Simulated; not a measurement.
SiNHO: results and run times by method

SiNHO has 4 atoms, and is taken here as neutral and with spin multiplicity 3, which need not be its ground state. A run at the CCSDT(Q)/cc-pVDZ level (51 basis functions) took 93 s, on 1 thread of an Arm Neoverse V2. Every run below took under five minutes.

Neighbour distances: Si–O 1.56 Å, N–O 1.34 Å, N–H 1.03 Å. Single points, run with an electronic-structure code. Hardware for each run: 1 thread of an Arm Neoverse V2.

Method    Basis                   Energy (hartree)  Correlation energy (hartree)  Dipole (D)  Wall time  Notes
PBE       cc-pVDZ (51 functions)  −419.61383        –                             –           4.3 s      unrestricted
r²SCAN    cc-pVDZ (51 functions)  −419.80616        –                             1.77        24 s       unrestricted; also forces
HF        cc-pVDZ (51 functions)  −418.69060        –                             –           1.8 s      unrestricted
B3LYP     cc-pVDZ (51 functions)  −419.91769        –                             –           6.0 s      unrestricted
r²SCANh   cc-pVDZ (51 functions)  −419.79622        –                             –           25 s       unrestricted
ωB97M-V   cc-pVDZ (51 functions)  −419.84289        –                             1.58        13 s       unrestricted; also forces
PBE-QIDH  cc-pVDZ (51 functions)  −419.48408        –                             –           7.0 s      7 frozen orbitals; unrestricted
MP2       cc-pVDZ (51 functions)  −419.06557        −0.38435                      –           8.0 s      7 frozen orbitals; restricted open-shell; also forces
RPA@PBE   cc-pVDZ (51 functions)  −419.28084        −0.62930                      –           7.0 s      7 frozen orbitals; unrestricted
CCSD(T)   cc-pVDZ (51 functions)  −419.10811        −0.41752                      –           20 s       7 frozen orbitals; unrestricted; also forces
CCSDT     STO-3G (20 functions)   −413.74024        −0.12163                      –           0.81 s     7 frozen orbitals; unrestricted; no search from other starts
CCSDT(Q)  cc-pVDZ (51 functions)  −419.11033        −0.41973                      –           93 s       7 frozen orbitals; unrestricted

No ratio to PBE/cc-pVDZ is drawn for the higher levels, because of different settings or searches for a lower state. CCSDT(Q)/cc-pVDZ lies 2.22 millihartree below CCSD(T)/cc-pVDZ.

The CCSDT(Q)/cc-pVDZ run was launched with:
    dft run in.yaml --threads 1 --pin off --events-out ev --progress --plain --max-ram 2393MiB

Times are wall-clock times, each measured once on a host shared with other jobs, which makes it rough. The program was a development build of December 2026, and later builds may differ in speed. Unless noted, its times include a search for a lower state from other starts. The results hold for the settings shown, and need not be converged.
